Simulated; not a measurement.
# What PBE and RPA@PBE cost for GePN

GePN has 3 atoms, and is taken here as neutral and with spin multiplicity 1. A run at the RPA@PBE/cc-pVTZ level (107 basis functions) finished in 29 s, on 1 thread of an AMD EPYC 7R13 (Zen 3). Every run below took under five minutes.

Neighbour distances: Ge–P 2.11 Å, Ge–N 1.69 Å. Single points, run with an electronic-structure code. Settings: cc-pVTZ (107 functions); unrestricted. Each one ran with 1 thread of an AMD EPYC 7R13 (Zen 3).

| Method | Energy (hartree) | Correlation energy (hartree) | Wall time | Notes |
| --- | --- | --- | --- | --- |
| PBE | −2472.51175 | – | 20 s |  |
| B97M-V | −2472.54171 | – | 1.8 min |  |
| r²SCAN | −2472.97113 | – | 55 s |  |
| HF | −2470.48501 | – | 31 s |  |
| B3LYP | −2473.09023 | – | 28 s |  |
| PBE0 | −2472.56895 | – | 32 s |  |
| ωB97M-V | −2472.86347 | – | 79 s |  |
| B2PLYP | −2472.45132 | – | 34 s | 20 frozen orbitals |
| RPA@PBE | −2471.11663 | −0.72430 | 29 s | 20 frozen orbitals |

No ratio to PBE is drawn for the higher levels, because of searches for a lower state. ⟨S²⟩ of the unrestricted determinant reaches 1.57, against 0.00 for a pure spin state.

The RPA@PBE run was launched with `dft run in.yaml --threads 1 --pin off --events-out ev --progress --plain --max-ram 4096MiB --backend cpu`.

Each time is the wall time of a single run on a host shared with other jobs, which makes it rough. The program was a development build of December 2026, and later builds may differ in speed. Unless noted, its times include a search for a lower state from other starts. Results belong to these settings; their convergence is not shown here.
